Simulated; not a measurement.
# Timings for C6H8Ge: HF and r²SCAN

C6H8Ge (SMILES CC#[C][GeH2][C]#CC) has 15 atoms, and is taken here as neutral and with spin multiplicity 1. A run at the r²SCAN-D4/def2-SVP level (156 basis functions) needed 1.5 s, on 4 threads of an Arm Neoverse V2. Every run below took under ten seconds.

Neighbour distances: Ge–C 1.89 Å, C–C 1.21 to 1.45 Å, Ge–H 1.50 Å, C–H 1.09 Å. Single points, run with an electronic-structure code. Hardware for each run: 4 threads of an Arm Neoverse V2.
- r²SCAN-D4 (def2-SVP, 156 functions; no search from other starts): 1.5 s; energy −2309.75190 hartree
- HF (STO-3G, 56 functions): 0.22 s; energy −2280.75004 hartree

No cost ratio is given, since the runs differ in settings.

The r²SCAN-D4/def2-SVP run was launched with `dft run input.yaml --threads 4 --pin off --max-ram 7830MiB --events-out events.jsonl --progress --plain --runs-dir runs`.

Times are wall-clock times, each measured once on a shared host, where other jobs can slow it. The program was a development build of December 2026, and later builds may differ in speed. Unless noted, its times include a search for a lower state from other starts. The results hold for the settings shown, and need not be converged.
